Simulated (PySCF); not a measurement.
C7H9NO: results and run times by method

C7H9NO (SMILES CNc1cccc(O)c1) has 18 atoms, and is taken here as neutral and with spin multiplicity 1. An NMR calculation at the BHandHLYP/pcSseg-1 level (198 basis functions) finished in 21 s in PySCF, on 1 thread of an Intel Xeon Platinum 8581C (Emerald Rapids). Every run below took under a minute.

Neighbour distances include: C–O 1.37 Å, C–N 1.38 to 1.44 Å, C–C 1.38 to 1.40 Å, O–H 0.96 Å. NMR calculations, run with PySCF 2.14.0 (with in-house routines). Settings: pcSseg-1 (198 functions); density fitting. Each run used 1 thread of an Intel Xeon Platinum 8581C (Emerald Rapids).

Method     Mean C shielding (ppm)  Mean H shielding (ppm)  HOMO–LUMO gap (eV)  Wall time
BLYP       64.7                    27.32                   3.95                32 s
BHandHLYP  69.4                    27.27                   7.78                21 s

On like hardware and at like settings, BHandHLYP took about 0.67 times as long as BLYP. A ratio under one can come from fewer iterations or a quieter host.

Times are wall-clock times, each measured once on a host shared with other jobs, which makes it rough. The results hold for the settings shown, and need not be converged.
